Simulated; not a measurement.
# Ga16AlN15H: results and run times by method

The system is a supercell of composition Ga16AlN15H. A run at the HSE06 level (33 atoms, 1×1×1 shifted k mesh) finished in 52 s, on one NVIDIA H100 GPU and 2 threads of an AMD EPYC 7R13 (Zen 3), building on an earlier run. Every run below took under a minute.

Cell: 33 atoms, edges of 6.437, 6.437 and 10.487 Å, angles of 90°, 90° and 120°, 11.40 Å³ per atom. Single points with forces, computed with an electronic-structure code. Settings: a 1×1×1 shifted k mesh; spin-polarised; total moment held. Each one ran with one NVIDIA H100 GPU and 2 threads of an AMD EPYC 7R13 (Zen 3).

| Method | Basis | Gap (eV) | Largest force (eV/Å) | Net moment (μB) | Wall time | Notes |
| --- | --- | --- | --- | --- | --- | --- |
| LDA | PAW (an earlier set), 420 eV | 0.36 | 0.180 | 1.00 | 10 s |  |
| PBE | PAW (an earlier set), 550 eV | 0.53 | 0.018 | 1.00 | 13 s |  |
| r²SCAN | PAW (an earlier set), 500 eV | 0.89 | 0.295 | 1.00 | 13 s |  |
| HSE06 | PAW (an earlier set), 420 eV | 1.51 | 0.221 | 1.00 | 52 s | started from an earlier run; also populations, field gradients and analysis of states |

No ratio to PBE is drawn for r²SCAN or HSE06, since the runs differ in settings. The gap is 1.15 eV wider with HSE06 than with LDA. At one k point in this cell, the results of HSE06 may be off.

Times are wall-clock times, each measured once on a host shared with other jobs, which makes it rough. Other jobs may have used the GPU too. The times of the program are those of a development build of December 2026. With spin, its times can include a search for a lower state. Gaps lie between the cell's highest filled and lowest empty level on the k mesh. The 1×1×1 mesh is coarse, and a denser one would cost more. The results hold for the settings shown, and need not be converged.
